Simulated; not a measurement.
# C2H3FSSi: results and run times by method

C2H3FSSi (SMILES FC1=C(S)[SiH2]1) has 8 atoms, and is taken here as neutral and with spin multiplicity 1. A run at the CCSD(T)/def2-TZVPP level (219 basis functions) finished in 2.2 min, on 2 threads of an Arm Neoverse V1.

Neighbour distances include: C–S 1.72 Å, Si–C 1.79 to 1.83 Å, C–F 1.32 Å, C–C 1.33 Å. Single points, run with an electronic-structure code. Hardware for each run: 2 threads of an Arm Neoverse V1.

| Method | Basis | Energy (hartree) | Correlation energy (hartree) | HOMO–LUMO gap (eV) | Dipole (D) | Wall time | Notes |
| --- | --- | --- | --- | --- | --- | --- | --- |
| LDA | def2-TZVPP (219 functions) | −861.69012 | – | 4.33 | – | 1.8 s |  |
| revPBE-D4 | def2-TZVPP (219 functions) | −865.39923 | – | 4.39 | – | 3.0 s |  |
| B97M-V | def2-TZVPP (219 functions) | −865.35490 | – | 4.82 | – | 13 s |  |
| r²SCAN-D4 | def2-TZVPP (219 functions) | −865.42311 | – | 4.84 | 0.49 | 7.0 s | also forces |
| CAM-B3LYP-D4 | def2-TZVPP (219 functions) | −865.51345 | – | 8.54 | – | 5.5 s |  |
| HSE06-D4 | def2-TZVPP (219 functions) | −865.09593 | – | 5.54 | – | 4.8 s |  |
| PBE0-D4 | def2-TZVPP (219 functions) | −865.11830 | – | 6.31 | – | 4.4 s |  |
| PBE-QIDH | def2-TZVPP (219 functions) | −864.91090 | – | – | – | 8.0 s | 13 frozen orbitals |
| MP2 | def2-QZVPP (401 functions) | −864.33659 | −0.91424 | – | – | 25 s | 13 frozen orbitals |
| RPA@PBE | def2-TZVPP (219 functions) | −864.70117 | −1.37383 | – | – | 7.5 s | 13 frozen orbitals |
| CCSD(T) | def2-TZVPP (219 functions) | −864.31569 | −0.92122 | – | – | 2.2 min | 13 frozen orbitals |

With matching settings and hardware, PBE-QIDH/def2-TZVPP took about 4.5 times as long as LDA/def2-TZVPP, RPA@PBE/def2-TZVPP about 4.2 times and CCSD(T)/def2-TZVPP about 72 times. No ratio to LDA/def2-TZVPP is drawn for r²SCAN-D4/def2-TZVPP or MP2/def2-QZVPP, since the runs differ in settings.

The CCSD(T)/def2-TZVPP run was launched with `dft run in.yaml --threads 2 --pin off --events-out ev --progress --plain --max-ram 4352MiB`.

Each time is the wall time of a single run on a shared host, where other jobs can slow it. The times of the program are those of a development build of December 2026. Unless noted, its times include a search for a lower state from other starts. Results belong to these settings; their convergence is not shown here.
